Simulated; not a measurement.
# Timings for C12H10F12FeO6: PBE, PBE0 and more

C12H10F12FeO6 has 41 atoms, and is taken here with a charge of +1 and with spin multiplicity 4, which need not be its ground state. A run at the PBE0-D4/def2-SVP level (501 basis functions) needed 53 s, on one NVIDIA H100 GPU and 2 threads of an AMD EPYC 7R13 (Zen 3). Every run below took under a minute.

Neighbour distances include: Fe–O 2.00 to 2.20 Å, C–F 1.34 to 1.37 Å, C–O 1.27 to 1.43 Å, C–C 1.41 to 1.54 Å. Single points, computed with an electronic-structure code. Settings: def2-SVP (501 functions); unrestricted; no search from other starts; density fitting. Hardware for each run: one NVIDIA H100 GPU and 2 threads of an AMD EPYC 7R13 (Zen 3).

| Method | Energy (hartree) | Wall time | Notes |
| --- | --- | --- | --- |
| PBE-D4 | −3372.29059 | 28 s | started from an earlier run |
| r²SCAN-D4 | −3373.62862 | 36 s | started from an earlier run |
| PBE0-D4 | −3372.25391 | 53 s |  |

No ratio to PBE-D4 is drawn for r²SCAN-D4 or PBE0-D4, because of different settings or a start from an earlier run. ⟨S²⟩ of the unrestricted determinant reaches 3.97, against 3.75 for a pure spin state.

The PBE0-D4 run was launched with `dft run in.yaml --threads 2 --pin off --events-out ev --progress --plain --max-ram 32768MiB --backend cuda --devices 0, --max-vram 18GiB`.

Each time is the wall time of a single run on a shared host, where other jobs can slow it. Other jobs may have used the GPU too. The program was a development build of December 2026, and later builds may differ in speed. The results hold for the settings shown, and need not be converged.
